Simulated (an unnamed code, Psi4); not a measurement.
# MoH2O4: results and run times by method

MoH2O4 (SMILES [O]=[Mo](=[O])([OH])[OH]) has 7 atoms, and is taken here as neutral and with spin multiplicity 3, which need not be its ground state.

Neighbour distances: Mo–O 1.68 to 1.87 Å, O–H 0.96 Å. Single points, computed with Psi4 1.11. Settings: unrestricted.

| Method | Basis | Energy (hartree) | Correlation energy (hartree) | Dipole (D) | Wall time | Hardware | Notes |
| --- | --- | --- | --- | --- | --- | --- | --- |
| PBE | def2-SVP (97 functions) | −369.81139 | – | 1.13 | 59 s | 1 thread, Intel Xeon Platinum 8259CL (Cascade Lake) | core potential |
| r²SCAN | def2-SVP (97 functions) | −369.97218 | – | 1.13 | 69 s | 1 thread, Intel Xeon 6975P-C (Granite Rapids) | core potential; also forces |
| HF | 3-21G (76 functions) | −4255.48160 | – | 0.38 | 6.0 s | 1 thread, Intel Xeon 6975P-C (Granite Rapids) | also forces |
| BHLYP | def2-SVP (97 functions) | −369.76220 | – | 0.79 | 44 s | 1 thread, Intel Xeon 6975P-C (Granite Rapids) | core potential |
| M06-2X | def2-SVP (97 functions) | −369.79011 | – | 0.72 | 86 s | 1 thread, Intel Xeon 6975P-C (Granite Rapids) | core potential |
| ωB97M-V | def2-SVP (97 functions) | −369.86960 | – | 1.06 | 4.6 min | 1 thread, Intel Xeon 6975P-C (Granite Rapids) | core potential |
| B2PLYP | def2-SVP (97 functions) | −369.66908 | – | – | 43 s | 1 thread, Intel Xeon 6975P-C (Granite Rapids) | 4 frozen orbitals; core potential; density fitting for correlation |
| MP2 | def2-SVP (97 functions) | −368.92030 | −1.05535 | – | 15 s | 1 thread, Intel Xeon Platinum 8259CL (Cascade Lake) | 4 frozen orbitals; core potential |

No ratio to PBE/def2-SVP is drawn for the higher levels, since the runs differ in hardware or settings. ⟨S²⟩ of the unrestricted determinant reaches 2.33, against 2.00 for a pure spin state.

The geometry is the same as above. Single points, run with the unnamed code. Settings: def2-SVP (97 functions); unrestricted; core potential. Each one ran with 1 thread of an Arm Neoverse N1.

| Method | Energy (hartree) | Correlation energy (hartree) | Notes |
| --- | --- | --- | --- |
| HF | −367.86495 | – |  |
| MP2 | −368.92030 | −1.05535 | 4 frozen orbitals |
| CCSD | −368.93537 | −1.07042 | 4 frozen orbitals |

No ratio to HF is drawn for MP2 or CCSD, because of different settings or searches for a lower state. ⟨S²⟩ of the unrestricted determinant reaches 2.29, against 2.00 for a pure spin state. MP2 gives 99 % of the correlation energy of CCSD.

The CCSD/def2-SVP run was launched with `dft run job.yaml --threads 1 --pin off --max-ram 3480MiB --events-out events.jsonl --progress --plain --runs-dir runs`.

Times are wall-clock times, each measured once on a shared host, where other jobs can slow it. The unnamed code was a development build of December 2026. The results hold for the settings shown, and need not be converged.
